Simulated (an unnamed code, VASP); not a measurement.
How long does r²SCAN take for LiScCl4?

The system is a crystal of composition LiScCl4. A relaxation of cell and atoms at the r²SCAN+rVV10 level (6 atoms, 6×6×6 k mesh) took 4.7 min in the unnamed code, on 2 threads of an Arm Neoverse V2.

Starting cell: 6 atoms, space group I-4, edges of 6.739 Å, angles of 127.7°, 127.7° and 77.1°, 30.99 Å³ per atom. Relaxation of cell and atoms, run with the unnamed code. Further output: fields on a grid. Settings: plane waves to 500 eV with PAW; a 6×6×6 k mesh; no spin polarisation. r²SCAN+rVV10 took 4.7 min on 2 threads of an Arm Neoverse V2. Result: relaxed volume 26.69 Å³/atom, gap 4.99 eV.

Starting cell: 6 atoms, space group P1, edges of 6.706, 6.721 and 6.710 Å, angles of 128.6°, 127.3° and 76.2°, 30.55 Å³ per atom. Relaxation of cell and atoms, run with VASP 6.6.1. Settings: plane waves to 750 eV with PAW (Cl, Li_sv, Sc_sv); a 4×4×4 k mesh; no spin polarisation; PBEsol. Result: relaxed volume 30.74 Å³/atom, gap 4.66 eV.

The r²SCAN+rVV10 run was launched with:
    dft run input.yaml --threads 2 --pin off --max-ram 2211MiB --backend cpu --events-out ev --progress --plain --runs-dir out

Each time is the wall time of a single run on a host shared with other jobs, which makes it rough. The unnamed code was a development build of December 2026, and later builds may differ in speed. Gaps are read on the k mesh, which can miss the band edges. The results hold for the settings shown, and need not be converged.
